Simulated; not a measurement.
# C2HFS at 11 levels of theory: results, times and hardware

C2HFS (SMILES FC=C=S) has 5 atoms, and is taken here as neutral and with spin multiplicity 1. A run at the CCSD(T)/def2-TZVPP level (149 basis functions) needed 14 s, on 2 threads of an AMD EPYC 7B13 (Zen 3).

Neighbour distances: C–S 1.55 Å, C–F 1.34 Å, C–C 1.31 Å, C–H 1.08 Å. Single points, computed with an electronic-structure code. Each one ran with 2 threads of an AMD EPYC 7B13 (Zen 3).

| Method | Basis | Energy (hartree) | Correlation energy (hartree) | HOMO–LUMO gap (eV) | Dipole (D) | Wall time | Notes |
| --- | --- | --- | --- | --- | --- | --- | --- |
| LDA | def2-TZVPP (149 functions) | −572.15713 | – | 1.45 | – | 0.85 s |  |
| BLYP-D4 | def2-TZVPP (149 functions) | −574.84304 | – | 1.53 | – | 1.0 s |  |
| B97M-V | def2-TZVPP (149 functions) | −574.72374 | – | 2.00 | – | 3.4 s |  |
| r²SCAN-D4 | def2-TZVPP (149 functions) | −574.74615 | – | 1.82 | 1.13 | 2.3 s | also forces |
| CAM-B3LYP-D4 | def2-TZVPP (149 functions) | −574.80443 | – | 6.03 | – | 1.6 s |  |
| HSE06-D4 | def2-TZVPP (149 functions) | −574.51694 | – | 2.81 | – | 1.6 s |  |
| PBE0-D4 | def2-TZVPP (149 functions) | −574.53218 | – | 3.59 | – | 1.3 s |  |
| PBE-QIDH | def2-TZVPP (149 functions) | −574.41126 | – | – | – | 2.6 s | 8 frozen orbitals |
| MP2 | def2-QZVPP (271 functions) | −574.08514 | −0.77703 | – | – | 7.0 s | 8 frozen orbitals |
| RPA@PBE | def2-TZVPP (149 functions) | −574.37094 | −1.12962 | – | – | 2.5 s | 8 frozen orbitals |
| CCSD(T) | def2-TZVPP (149 functions) | −574.06435 | −0.77479 | – | – | 14 s | 8 frozen orbitals |

With matching settings and hardware, PBE-QIDH/def2-TZVPP took about 2.6 times as long as BLYP-D4/def2-TZVPP, RPA@PBE/def2-TZVPP about 2.5 times and CCSD(T)/def2-TZVPP about 14 times. No ratio to BLYP-D4/def2-TZVPP is drawn for r²SCAN-D4/def2-TZVPP or MP2/def2-QZVPP, since the runs differ in settings.

The CCSD(T)/def2-TZVPP run was launched with `dft run in.yaml --threads 2 --pin off --events-out ev --progress --plain --max-ram 4352MiB`.

Times are wall-clock times, each measured once on a shared host, where other jobs can slow it. The times of the program are those of a development build of December 2026. Unless noted, its times include a search for a lower state from other starts. Results belong to these settings; their convergence is not shown here.
